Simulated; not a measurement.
Timings for LaVO4: PBE, r²SCAN and more

The system is a periodic cell of composition LaVO4. A relaxation of cell and atoms at the r²SCAN level (24 atoms, 4×4×4 k mesh) took 88 s, on 8 threads of an AMD EPYC 9R45 (Zen 5). Every run below took under five minutes.

Starting cell: 24 atoms, space group P2_1/c, edges of 6.760, 7.342 and 8.458 Å, angles of 90°, 125.5° and 90°, 14.24 Å³ per atom. Relaxations of cell and atoms, run with an electronic-structure code. Settings: a 4×4×4 k mesh; no spin polarisation. Each run used 8 threads of an AMD EPYC 9R45 (Zen 5).

Method      Basis        Relaxed volume (Å³/atom)  Gap (eV)  Wall time
PBE-D3(BJ)  PAW, 420 eV  13.89                     3.51      68 s
PBEsol      PAW, 420 eV  13.62                     3.55      72 s
r²SCAN      PAW, 500 eV  13.92                     3.95      88 s

No ratio to PBE-D3(BJ) is drawn for r²SCAN, since the runs differ in settings.

The r²SCAN run was launched with:
    dft run input.yaml --threads 8 --pin off --max-ram 22528MiB --backend cpu --events-out ev --progress --plain --runs-dir out

Times are wall-clock times, each measured once on a shared host, where other jobs can slow it. The program was a development build of December 2026, and later builds may differ in speed. Gaps are read on the k mesh, which can miss the band edges. Results belong to these settings; their convergence is not shown here.
